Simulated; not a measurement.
# How long does CCSD(T) take for Si2NH7OF2?

Si2NH7OF2 has 13 atoms, and is taken here as neutral and with spin multiplicity 1. A run at the CCSD(T)/def2-TZVPP level (306 basis functions) needed 12 s, on one NVIDIA H100 GPU and 4 threads of an AMD EPYC 7R13 (Zen 3). Every run below took under a minute.

Neighbour distances include: Si–Si 2.34 Å, Si–F 1.67 to 1.69 Å, Si–O 1.65 Å, Si–N 1.97 Å. The geometry need not be a minimum. Single points, run with an electronic-structure code. Each one ran with one NVIDIA H100 GPU and 4 threads of an AMD EPYC 7R13 (Zen 3).

| Method | Basis | Energy (hartree) | Correlation energy (hartree) | HOMO–LUMO gap (eV) | Wall time | Notes |
| --- | --- | --- | --- | --- | --- | --- |
| BLYP-D4 | def2-TZVPP (306 functions) | −913.17045 | – | – | 4.0 s |  |
| PBE-D4 | def2-TZVPP (306 functions) | −912.57721 | – | – | 6.0 s |  |
| B97M-V | def2-TZVPP (306 functions) | −912.96118 | – | – | 8.0 s |  |
| r²SCAN-D4 | def2-TZVPP (306 functions) | −913.01632 | – | – | 4.4 s |  |
| B3LYP-D4 | def2-TZVPP (306 functions) | −913.27538 | – | – | 3.2 s |  |
| PBE0-D4 | def2-TZVPP (306 functions) | −912.63921 | – | 7.21 | 4.9 s |  |
| ωB97M-V | def2-TZVPP (306 functions) | −913.07154 | – | – | 7.0 s |  |
| PBE-QIDH | def2-TZVPP (306 functions) | −912.42735 | – | – | 3.9 s | 14 frozen orbitals |
| MP2 | def2-QZVPP (578 functions) | −911.85139 | −1.33530 | – | 6.0 s | 14 frozen orbitals |
| RPA@PBE | def2-TZVPP (306 functions) | −912.35217 | −1.95555 | – | 5.5 s | 14 frozen orbitals |
| CCSD(T) | def2-TZVPP (306 functions) | −911.79254 | −1.31046 | – | 12 s | 14 frozen orbitals |

No ratio to PBE-D4/def2-TZVPP is drawn for the higher levels, because of different settings or a GPU on a shared host.

The CCSD(T)/def2-TZVPP run was launched with `dft run in.yaml --threads 4 --pin off --events-out ev --progress --plain --max-ram 66560MiB --backend cuda --devices 0, --max-vram 37GiB`.

Times are wall-clock times, each measured once on a shared host, where other jobs can slow it. Other jobs may have used the GPU too. The times of the program are those of a development build of December 2026. Unless noted, its times include a search for a lower state from other starts. The results hold for the settings shown, and need not be converged.
